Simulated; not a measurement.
C2H3F3O: results and run times by method

C2H3F3O has 9 atoms, and is taken here with a charge of +1 and with spin multiplicity 2. A run at the CCSD(T)/cc-pVDZ level (99 basis functions) needed 5.0 min, on 1 thread of an Arm Neoverse V2. Every run below took under ten minutes.

Neighbour distances: C–F 1.33 to 1.37 Å, C–O 1.37 to 1.38 Å, C–H 1.09 Å. Single points, run with an electronic-structure code. Settings: unrestricted. Each one ran with 1 thread of an Arm Neoverse V2.

Method   Basis                   Energy (hartree)  Correlation energy (hartree)  Wall time  Notes
PBE      cc-pVDZ (99 functions)  −451.90391        –                             25 s
SVWN5    cc-pVDZ (99 functions)  −449.21743        –                             11 s
r²SCAN   cc-pVDZ (99 functions)  −452.14882        –                             58 s
HF       cc-pVDZ (99 functions)  −450.25882        –                             16 s
B3LYP    6-31G* (96 functions)   −452.30271        –                             51 s
MP2      cc-pVDZ (99 functions)  −451.22391        −0.96509                      17 s       6 frozen orbitals
CCSD(T)  cc-pVDZ (99 functions)  −451.28923        −1.03040                      5.0 min    6 frozen orbitals

No ratio to PBE/cc-pVDZ is drawn for the higher levels, because of different settings or searches for a lower state. MP2/cc-pVDZ gives 94 % of the correlation energy of CCSD(T)/cc-pVDZ.

The CCSD(T)/cc-pVDZ run was launched with:
    dft run molecule.yaml --threads 1 --pin off --max-ram 2610MiB --events-out events.jsonl --progress --plain --runs-dir runs

Each time is the wall time of a single run on a host shared with other jobs, which makes it rough. The program was a development build of December 2026, and later builds may differ in speed. Unless noted, its times include a search for a lower state from other starts. The results hold for the settings shown, and need not be converged.
